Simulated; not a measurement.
# The cost of calculations on CH7BO3

CH7BO3 has 12 atoms, and is taken here as neutral and with spin multiplicity 1. A run at the CCSD(T)/def2-TZVPP level (253 basis functions) needed 96 s, on 8 threads of an Arm Neoverse V2. Every run below took under five minutes.

Neighbour distances: B–O 1.37 Å, B–C 1.57 Å, O–H 0.96 to 0.97 Å, C–H 1.09 to 1.10 Å. No bond of normal length joins CH5BO2 and H2O, which come within 1.94 Å. The geometry need not be a minimum. Single points, computed with an electronic-structure code. Hardware for each run: 8 threads of an Arm Neoverse V2.

| Method | Basis | Energy (hartree) | Correlation energy (hartree) | HOMO–LUMO gap (eV) | Wall time | Notes |
| --- | --- | --- | --- | --- | --- | --- |
| BLYP-D4 | def2-TZVPP (253 functions) | −293.03576 | – | – | 1.1 s |  |
| PBE-D4 | def2-TZVPP (253 functions) | −292.76260 | – | – | 1.0 s |  |
| B97M-V | def2-TZVPP (253 functions) | −293.04180 | – | – | 3.9 s |  |
| r²SCAN-D4 | def2-TZVPP (253 functions) | −292.94718 | – | – | 2.0 s |  |
| HF | STO-3G (32 functions) | −287.45567 | – | – | 0.10 s |  |
| B3LYP-D4 | def2-TZVPP (253 functions) | −293.12391 | – | – | 1.2 s |  |
| PBE0-D4 | def2-TZVPP (253 functions) | −292.77706 | – | 8.68 | 1.4 s |  |
| ωB97M-V | def2-TZVPP (253 functions) | −292.99113 | – | – | 3.7 s |  |
| B2PLYP | def2-TZVPP (253 functions) | −292.89201 | – | – | 2.5 s | 5 frozen orbitals |
| MP2 | def2-QZVPP (495 functions) | −292.59353 | −1.10063 | – | 12 s | 5 frozen orbitals |
| RPA@PBE | def2-TZVPP (253 functions) | −293.03463 | −1.60702 | – | 3.2 s | 5 frozen orbitals |
| CCSD(T) | def2-TZVPP (253 functions) | −292.56508 | −1.08647 | – | 96 s | 5 frozen orbitals |

At the same numerical settings on the same kind of machine, B2PLYP/def2-TZVPP took about 2.5 times as long as PBE-D4/def2-TZVPP, RPA@PBE/def2-TZVPP about 3.2 times and CCSD(T)/def2-TZVPP about 96 times. No ratio to PBE-D4/def2-TZVPP is drawn for MP2/def2-QZVPP, since the runs differ in settings.

The CCSD(T)/def2-TZVPP run was launched with `dft run in.yaml --threads 8 --pin off --events-out ev --progress --plain --max-ram 19148MiB`.

Times are wall-clock times, each measured once on a shared host, where other jobs can slow it. The times of the program are those of a development build of December 2026. Unless noted, its times include a search for a lower state from other starts. The results hold for the settings shown, and need not be converged.
